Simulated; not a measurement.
# Al5Si3C3N5: results and run times by method

The system is a periodic cell of composition Al5Si3C3N5. A run at the HSE06 level (192 atoms, 1×1×1 k mesh) needed 90 s, on one NVIDIA GB300 GPU and 8 threads of an Arm Neoverse V2. Every run below took under five minutes.

Cell: 192 atoms, space group P1, edges of 12.447, 16.194 and 10.025 Å, angles of 90°, 10.52 Å³ per atom. Single point with forces, populations and analysis of states, computed with an electronic-structure code. Settings: plane waves to 420 eV with PAW; a 1×1×1 k mesh; no spin polarisation. HSE06 took 90 s on one NVIDIA GB300 GPU and 8 threads of an Arm Neoverse V2. Result: gap 1.70 eV, largest force 0.259 eV/Å.

Starting cell: 192 atoms, space group P1, edges of 12.398, 16.105 and 10.016 Å, angles of 90°, 10.42 Å³ per atom. Relaxation of the atoms and part of the cell, computed with an electronic-structure code. Further output: populations. Settings: plane waves to 420 eV with PAW; a 1×1×1 shifted k mesh; no spin polarisation. PBEsol took 22 s on one NVIDIA GB300 GPU and 8 threads of an Arm Neoverse V2. Result: relaxed volume 10.52 Å³/atom, gap 1.38 eV.

The HSE06 run was launched with `dft run in.yaml --threads 8 --pin off --max-ram 118750MiB --runs-dir r --events-out ev --progress --plain --backend cuda --devices 0,`.

Times are wall-clock times, each measured once on a host shared with other jobs, which makes it rough. Other jobs may have used the GPU too. The times of the program are those of a development build of December 2026. Gaps are read on the k mesh, which can miss the band edges. The results hold for the settings shown, and need not be converged.
